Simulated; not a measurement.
# Be9: results and run times by method

Be9 has 9 atoms, and is taken here with a charge of −1 and with spin multiplicity 2. A run at the PBE0/def2-TZVPD level (198 basis functions) needed 5.5 s, on 4 threads of an Arm Neoverse V2, building on an earlier run. Every run below took under ten seconds.

Neighbour distances: Be–Be 2.10 to 2.23 Å. Single points, run with an electronic-structure code. Settings: def2-TZVPD (198 functions); unrestricted; no search from other starts; started from an earlier run. Each run used 4 threads of an Arm Neoverse V2.
- PBE: 4.1 s; energy −132.39992 hartree
- r²SCAN: 9.0 s; energy −132.58678 hartree
- PBE0: 5.5 s; energy −132.43664 hartree

No ratio to PBE is drawn for r²SCAN or PBE0, because of a start from an earlier run.

The PBE0 run was launched with `dft run in.yaml --threads 4 --pin off --events-out ev --progress --plain --max-ram 3916MiB`.

Times are wall-clock times, each measured once on a host shared with other jobs, which makes it rough. The program was a development build of December 2026, and later builds may differ in speed. The results hold for the settings shown, and need not be converged.
